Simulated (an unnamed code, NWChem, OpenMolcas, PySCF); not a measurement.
# What PBE and full CI cost for CdH2

CdH2 (SMILES [CdH2]) has 3 atoms, and is taken here as neutral and with spin multiplicity 1. A run at the full CI/STO-3G level (29 basis functions) took 3.3 s in the unnamed code, on 1 thread of an Arm Neoverse V1.

Neighbour distances: Cd–H 1.66 Å. Single points, computed with the unnamed code. Settings: STO-3G (29 functions). Hardware for each run: 1 thread of an Arm Neoverse V1.

| Method | Energy (hartree) | Correlation energy (hartree) | Wall time | Notes |
| --- | --- | --- | --- | --- |
| PBE | −5414.10631 | – | 1.9 s |  |
| revPBE | −5414.36657 | – | 1.9 s |  |
| r²SCAN | −5414.85675 | – | 4.2 s |  |
| HF | −5412.72476 | – | 0.36 s |  |
| B3LYP | −5414.71041 | – | 1.6 s |  |
| HSE06 | −5414.44045 | – | 2.1 s |  |
| PBE0 | −5414.42331 | – | 1.7 s |  |
| B2PLYP | −5414.24310 | – | 2.1 s | 14 frozen orbitals |
| MP2 | −5412.75561 | −0.03085 | 0.40 s | 14 frozen orbitals |
| RPA@PBE | −5412.80390 | −0.09416 | 2.4 s | 14 frozen orbitals |
| CCSD(T) | −5412.77172 | −0.04696 | 0.52 s | 14 frozen orbitals |
| CCSDT | −5412.77201 | −0.04725 | 0.89 s | 14 frozen orbitals |
| CCSDT(Q) | −5412.77203 | −0.04727 | 1.2 s | 14 frozen orbitals |
| CCSDTQ | −5412.77203 | −0.04728 | 27 s | 14 frozen orbitals |
| full CI | −5412.77203 | – | 3.3 s | 14 frozen orbitals |

On like hardware and at like settings, B2PLYP took about 1.2 times as long as PBE, RPA@PBE about 1.3 times and full CI about 1.8 times. No ratio to PBE is drawn for some of the others, because of different settings or a very short run. CCSDTQ lies 0.31 millihartree below CCSD(T).

The geometry is the same as above. Single points, computed with OpenMolcas 26.06. Each run used 1 thread of an Intel Xeon 6975P-C (Granite Rapids).

| Method | Basis | Energy (hartree) | Correlation energy (hartree) | HOMO–LUMO gap (eV) | Notes |
| --- | --- | --- | --- | --- | --- |
| BP86 | STO-3G (29 functions) | −5415.09124 | – | 5.74 | also forces |
| HF | def2-SVP (41 functions) | −167.94806 | – | 12.00 | core potential; also forces |
| PBE0 | def2-SVP (41 functions) | −168.87703 | – | 7.09 | core potential; also forces |
| MP2 | def2-SVPD (50 functions) | −168.35461 | −0.40589 | – | core potential |
| CISD | ANO-RCC-VDZP (53 functions) | −5591.78463 | −0.40044 | – | 14 frozen orbitals; DKH2 |
| CCSD(T) | 3-21G (40 functions) | −5441.04842 | −0.12907 | – | 14 frozen orbitals |

No ratio to BP86/STO-3G is drawn for the higher levels, since the runs differ in settings.

The geometry is the same as above. Single points, computed with PySCF 2.14.0. Settings: STO-6G (29 functions). Hardware for each run: 1 thread of an Arm Neoverse V1.

| Method | Energy (hartree) | Correlation energy (hartree) | HOMO–LUMO gap (eV) | Notes |
| --- | --- | --- | --- | --- |
| PBE | −5442.59839 | – | 5.67 |  |
| r²SCAN | −5443.32575 | – | 6.45 |  |
| B3LYP | −5443.17712 | – | 7.76 |  |
| B2PLYP | −5442.66458 | – | – | 14 frozen orbitals |
| MP2 | −5441.09668 | −0.03006 | – | 14 frozen orbitals |
| CISD | −5441.11070 | −0.04408 | – | 14 frozen orbitals |
| CCSD(T) | −5441.11228 | −0.04566 | – | 14 frozen orbitals |
| CCSDT(Q) | −5441.11259 | −0.04597 | – | 14 frozen orbitals |

CCSDT(Q) lies 0.31 millihartree below CCSD(T).

The geometry is the same as above. Single points, computed with NWChem 7.3.0. Each run used 1 thread of an AMD EPYC 9R45 (Zen 5).

| Method | Basis | Energy (hartree) | Correlation energy (hartree) | HOMO–LUMO gap (eV) | Notes |
| --- | --- | --- | --- | --- | --- |
| BP86 | STO-3G (29 functions) | −5415.09119 | – | 5.74 | also forces |
| HF | def2-SVP (41 functions) | −167.94806 | – | 12.00 | core potential; also forces |
| PBE0 | def2-SVP (41 functions) | −168.87703 | – | 7.09 | core potential; also forces |
| MP2 | def2-SVPD (50 functions) | −168.35461 | −0.40589 | – | core potential; also forces |
| CCSD(T) | 3-21G (40 functions) | −5441.04842 | −0.12907 | – | 14 frozen orbitals |

No ratio to BP86/STO-3G is drawn for PBE0/def2-SVP, MP2/def2-SVPD or CCSD(T)/3-21G, since the runs differ in settings.

The full CI/STO-3G run was launched with `dft run in.yaml --threads 1 --pin off --max-ram 2610MiB --events-out events.jsonl --progress --plain --runs-dir runs`.

Times are wall-clock times, each measured once on a host shared with other jobs, which makes it rough. The unnamed code was a development build of December 2026, and later builds may differ in speed. Unless noted, its times include a search for a lower state from other starts. Results belong to these settings; their convergence is not shown here.
